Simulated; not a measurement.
C18H8N6S6 at 2 levels of theory: results, times and hardware

C18H8N6S6 has 38 atoms, and is taken here with a charge of −1 and with spin multiplicity 2. A run at the PBE0-D4/def2-TZVP level (1014 basis functions) needed 15 s, on one NVIDIA H100 GPU and 2 threads of an AMD EPYC 7R13 (Zen 3). Every run below took under a minute.

Neighbour distances: C–S 1.72 to 1.76 Å, C–N 1.30 to 1.36 Å, C–C 1.38 to 1.44 Å, C–H 1.09 Å. Single points, computed with an electronic-structure code. Settings: def2-TZVP (1014 functions); unrestricted; no search from other starts; density fitting. Hardware for each run: one NVIDIA H100 GPU and 2 threads of an AMD EPYC 7R13 (Zen 3).

Method   Energy (hartree)  Wall time  Notes
PBE-D4   −3406.81132       12 s       started from an earlier run
PBE0-D4  −3406.98428       15 s

No ratio is drawn from the two times, since the runs differ in settings.

The PBE0-D4 run was launched with:
    dft run in.yaml --threads 2 --pin off --events-out ev --progress --plain --max-ram 32768MiB --backend cuda --devices 0, --max-vram 18GiB

Each time is the wall time of a single run on a host shared with other jobs, which makes it rough. Other jobs may have used the GPU too. The program was a development build of December 2026, and later builds may differ in speed. The results hold for the settings shown, and need not be converged.
